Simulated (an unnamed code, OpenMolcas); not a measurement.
# How long does CCSD(T) take for SiH3OI?

SiH3OI (SMILES O[SiH2]I) has 6 atoms, and is taken here as neutral and with spin multiplicity 1. A run at the CCSD(T)/def2-TZVPP level (165 basis functions) needed 88 s in the unnamed code, on 2 threads of an AMD EPYC.

Neighbour distances: Si–I 2.45 Å, Si–O 1.63 Å, Si–H 1.48 Å, O–H 0.96 Å. Single points, run with the unnamed code. Settings: core potential. Each one ran with 2 threads of an AMD EPYC.

| Method | Basis | Energy (hartree) | Correlation energy (hartree) | HOMO–LUMO gap (eV) | Dipole (D) | Wall time | Notes |
| --- | --- | --- | --- | --- | --- | --- | --- |
| LDA | def2-TZVPP (165 functions) | −662.22271 | – | 5.31 | – | 7.1 s |  |
| BLYP-D4 | def2-TZVPP (165 functions) | −664.29249 | – | 5.33 | – | 9.7 s |  |
| B97M-V | def2-TZVPP (165 functions) | −664.24280 | – | 5.97 | – | 24 s |  |
| r²SCAN-D4 | def2-TZVPP (165 functions) | −664.41190 | – | 6.05 | 1.34 | 20 s | also forces |
| BHLYP-D4 | def2-TZVPP (165 functions) | −664.28142 | – | 9.26 | – | 13 s |  |
| HSE06-D4 | def2-TZVPP (165 functions) | −664.15925 | – | 6.63 | – | 13 s |  |
| PBE0-D4 | def2-TZVPP (165 functions) | −664.17108 | – | 7.40 | – | 14 s |  |
| PBE-QIDH | def2-TZVPP (165 functions) | −663.92291 | – | – | – | 12 s | 10 frozen orbitals |
| MP2 | def2-QZVPP (299 functions) | −663.41834 | −1.06269 | – | – | 21 s | 10 frozen orbitals |
| RPA@PBE | def2-TZVPP (165 functions) | −663.51821 | −1.21629 | – | – | 6.5 s | 10 frozen orbitals |
| CCSD(T) | def2-TZVPP (165 functions) | −663.21399 | −0.87270 | – | – | 88 s | 10 frozen orbitals |

With matching settings and hardware, RPA@PBE/def2-TZVPP took about 0.57 times as long as PBE-QIDH/def2-TZVPP, and CCSD(T)/def2-TZVPP about 7.6 times. A ratio under one can come from fewer iterations or a quieter host. No ratio to PBE-QIDH/def2-TZVPP is drawn for MP2/def2-QZVPP, since the runs differ in settings. A busy host probably lengthened the runs of LDA/def2-TZVPP, BLYP-D4/def2-TZVPP and PBE0-D4/def2-TZVPP.

Another geometry was used too. Neighbour distances: Si–I 2.47 Å, Si–O 1.61 Å, Si–H 1.44 to 1.45 Å, O–H 0.95 Å. Single points, run with OpenMolcas 26.06. Each run used 1 thread of an Intel Xeon Platinum 8488C (Sapphire Rapids).

| Method | Basis | Energy (hartree) | Correlation energy (hartree) | HOMO–LUMO gap (eV) | Dipole (D) | Notes |
| --- | --- | --- | --- | --- | --- | --- |
| BP86 | 3-21G (59 functions) | −7255.17950 | – | 5.39 | 1.96 | also forces |
| TPSS | def2-SVP (73 functions) | −664.05928 | – | 5.69 | 1.65 | core potential; also forces |
| HF | def2-SVP (73 functions) | −662.12104 | – | 13.46 | 1.75 | core potential; also forces |
| PBE0 | def2-SVP (73 functions) | −663.94804 | – | 7.41 | 1.63 | core potential; also forces |
| MP2 | STO-3G (44 functions) | −7212.00406 | −0.07400 | – | – | 24 frozen orbitals |

The CCSD(T)/def2-TZVPP run was launched with `dft run in.yaml --threads 2 --pin off --events-out ev --progress --plain --max-ram 4352MiB`.

Each time is the wall time of a single run on a host shared with other jobs, which makes it rough. The times of the unnamed code are those of a development build of December 2026. Unless noted, its times include a search for a lower state from other starts. The results hold for the settings shown, and need not be converged.
